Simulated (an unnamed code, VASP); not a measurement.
# How long does HSE06 take for InB3As4?

The system is a crystal of composition InB3As4. A run at the HSE06 level (8 atoms, 4×4×4 k mesh) needed 4.6 min in the unnamed code, on 4 threads of an Intel Xeon at 2.5 GHz (Skylake/Cascade Lake).

Cell: 8 atoms, space group P-43m, edges of 5.157 Å, angles of 90°, 17.14 Å³ per atom. Single points with forces and stress, run with the unnamed code. Settings: no spin polarisation.

| Method | Basis | k mesh | Gap (eV) | Pressure (GPa) | Largest force (eV/Å) | Wall time | Hardware | Notes |
| --- | --- | --- | --- | --- | --- | --- | --- | --- |
| PBE | PAW, 420 eV | 6×6×6 | none | 2.0 | 0.216 | 17 s | 4 threads, Intel Xeon at 2.5 GHz (Skylake/Cascade Lake) | also bands on a path and fields on a grid |
| r²SCAN | PAW, 500 eV | 4×4×4 | 0.07 | 0.0 | 0.004 | 7.7 s | 2 threads, Arm Neoverse V1 |  |
| HSE06 | PAW, 420 eV | 4×4×4 | 0.51 | −0.9 | 0.041 | 4.6 min | 4 threads, Intel Xeon at 2.5 GHz (Skylake/Cascade Lake) | also bands on a path |

No ratio to PBE is drawn for r²SCAN or HSE06, since the runs differ in hardware or settings.

Starting cell: 8 atoms, space group P-43m, edges of 5.189 Å, angles of 90°, 17.46 Å³ per atom. Relaxation of cell and atoms, run with VASP 6.6.1. Settings: plane waves to 600 eV with PAW (As, B, In_d); a 4×4×4 k mesh; no spin polarisation; r²SCAN. Result: relaxed volume 17.16 Å³/atom, gap 0.08 eV.

The HSE06 run was launched with `dft run input.yaml --threads 4 --pin off --max-ram 6451MiB --backend cpu --events-out ev --progress --plain --runs-dir out`.

Each time is the wall time of a single run on a host shared with other jobs, which makes it rough. The unnamed code was a development build of December 2026, and later builds may differ in speed. Gaps are read on the k mesh, which can miss the band edges. Results belong to these settings; their convergence is not shown here.
